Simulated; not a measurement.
B8Bi: results and run times by method

B8Bi has 9 atoms, and is taken here with a charge of −1 and with spin multiplicity 1. A run at the CCSD(T)/def2-SVPD level (192 basis functions) needed 2.2 min, on 4 threads of an AMD EPYC 7R43 (Zen 3), building on an earlier run.

Neighbour distances: B–Bi 2.46 to 2.83 Å, B–B 1.55 to 1.91 Å. Single points, computed with an electronic-structure code. Settings: no search from other starts; core potential; started from an earlier run. Hardware for each run: 4 threads of an AMD EPYC 7R43 (Zen 3).

Method      Basis                       Energy (hartree)  Correlation energy (hartree)  HOMO–LUMO gap (eV)  Wall time  Notes
PBE-D4      def2-TZVPD (352 functions)  −413.14317        –                             0.31                9.0 s      also forces
r²SCAN-D4   def2-TZVPD (352 functions)  −413.37840        –                             0.49                12 s
PBE0-D4     def2-TZVPD (352 functions)  −413.13600        –                             1.67                22 s
r²SCAN0-D4  def2-TZVPD (352 functions)  −413.29862        –                             1.77                17 s
r²SCANh-D4  def2-TZVPD (352 functions)  −413.34594        –                             1.00                17 s
PBE-QIDH    def2-TZVPD (352 functions)  −412.85566        –                             –                   27 s       12 frozen orbitals
MP2         def2-TZVPD (352 functions)  −412.13812        −1.27670                      –                   31 s       12 frozen orbitals
CCSD(T)     def2-SVPD (192 functions)   −411.57067        −0.91714                      –                   2.2 min    12 frozen orbitals

No ratio to PBE-D4/def2-TZVPD is drawn for the higher levels, since the runs differ in settings. The highest filled level lies above zero in at least one run, where the extra charge is then held only by the finite basis.

The CCSD(T)/def2-SVPD run was launched with:
    dft run in.yaml --threads 4 --pin off --events-out ev --progress --plain --max-ram 4787MiB

Times are wall-clock times, each measured once on a shared host, where other jobs can slow it. The program was a development build of December 2026, and later builds may differ in speed. The results hold for the settings shown, and need not be converged.
